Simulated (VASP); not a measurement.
# The cost of calculations on Rh4Pd

The system is a slab of composition Rh4Pd. A run at the r²SCAN level (5 atoms, 12×9×1 k mesh) took 18 min in VASP, with 1 MPI rank on an Intel Xeon.

Cell: 5 atoms, edges of 2.673, 3.781 and 21.347 Å, angles of 90°. Single point with forces, stress and fields on a grid, computed with VASP 6.6.1. Settings: plane waves to 400 eV with PAW (Pd, Rh_pv); a 14×10×1 k mesh; no spin polarisation. PBEsol+U (U = 6 eV on Pd) took 7.8 min with 1 MPI rank on an Intel Xeon Platinum 8488C (Sapphire Rapids). Result: no gap, largest force 0.550 eV/Å.

The forces show that the atoms are well away from equilibrium.

Another structure of this composition: 5 atoms, edges of 2.688, 3.801 and 21.376 Å, angles of 90°. Single point with forces, stress and fields on a grid, computed with VASP 6.6.1. Settings: plane waves to 440 eV with PAW (Pd, Rh_pv); a 12×9×1 k mesh; no spin polarisation. r²SCAN took 18 min with 1 MPI rank on an Intel Xeon. Result: no gap, largest force 0.800 eV/Å.

The forces show that the atoms are well away from equilibrium. The time of r²SCAN includes a first step with PBE, which took 6.0 min.

Each step of the r²SCAN run was launched with `mpirun -np 1 vasp_std > vasp.out`.

Times are wall-clock times, each measured once on a shared host, where other jobs can slow it. Results belong to these settings; their convergence is not shown here.
